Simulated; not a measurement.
# How long does HSE06 take for GdRu3?

The system is a crystal of composition GdRu3. A run at the HSE06 level (4 atoms, 6×6×6 k mesh) finished in 3.5 min, on 2 threads of an Arm Neoverse V2, building on an earlier run. Every run below took under five minutes.

Cell: 4 atoms, space group Pm-3m, edges of 4.068 Å, angles of 90°, 16.83 Å³ per atom. Single points with forces, stress and populations, computed with an electronic-structure code. Settings: plane waves to 420 eV with PAW. Each run used 2 threads of an Arm Neoverse V2.

| Method | k mesh | Gap (eV) | Pressure (GPa) | Net moment (μB) | Wall time | Notes |
| --- | --- | --- | --- | --- | --- | --- |
| PBE+U | 8×8×8 | none | 0.0 | – | 15 s | U = 6 eV on Gd; no spin polarisation |
| HSE06 | 6×6×6 | none | −2.5 | 4.39 | 3.5 min | spin-polarised; started from an earlier run; also fields on a grid |

No cost ratio is given, since the runs differ in settings.

The HSE06 run was launched with `dft run input.yaml --threads 2 --pin off --max-ram 2662MiB --backend cpu --events-out ev --progress --plain --runs-dir out`.

Times are wall-clock times, each measured once on a host shared with other jobs, which makes it rough. The program was a development build of December 2026, and later builds may differ in speed. With spin, its times can include a search for a lower state. Results belong to these settings; their convergence is not shown here.
